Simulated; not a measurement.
# How long does CCSD(T) take for Au3Br2?

Au3Br2 has 5 atoms, and is taken here with a charge of +1 and with spin multiplicity 1. A run at the CCSD(T)/def2-SVP level (160 basis functions) needed 3.7 min, on 4 threads of an Arm Neoverse V1, building on an earlier run.

Neighbour distances: Au–Au 2.73 to 3.05 Å, Au–Br 2.46 to 2.57 Å. Single points, computed with an electronic-structure code. Settings: no search from other starts; core potential; started from an earlier run. Each one ran with 4 threads of an Arm Neoverse V1.

| Method | Basis | Energy (hartree) | Correlation energy (hartree) | HOMO–LUMO gap (eV) | Wall time | Notes |
| --- | --- | --- | --- | --- | --- | --- |
| LDA | def2-TZVP (216 functions) | −5547.68362 | – | 0.88 | 2.3 s |  |
| PBE-D4 | def2-TZVP (216 functions) | −5554.72876 | – | 0.98 | 5.5 s | also forces |
| r²SCAN-D4 | def2-TZVP (216 functions) | −5555.51222 | – | 1.24 | 11 s |  |
| LC-ωPBE | def2-TZVP (216 functions) | −5554.68685 | – | 7.20 | 7.0 s |  |
| PBE0-D4 | def2-TZVP (216 functions) | −5554.76026 | – | 2.84 | 9.5 s |  |
| r²SCANh-D4 | def2-TZVP (216 functions) | −5555.43492 | – | 1.95 | 14 s |  |
| MP2 | def2-TZVP (216 functions) | −5550.87920 | −1.80679 | – | 8.5 s | 18 frozen orbitals |
| CCSD(T) | def2-SVP (160 functions) | −5549.89984 | −1.48500 | – | 3.7 min | 18 frozen orbitals |

No ratio to PBE-D4/def2-TZVP is drawn for the higher levels, since the runs differ in settings.

The CCSD(T)/def2-SVP run was launched with `dft run in.yaml --threads 4 --pin off --events-out ev --progress --plain --max-ram 4787MiB`.

Each time is the wall time of a single run on a host shared with other jobs, which makes it rough. The times of the program are those of a development build of December 2026. Results belong to these settings; their convergence is not shown here.
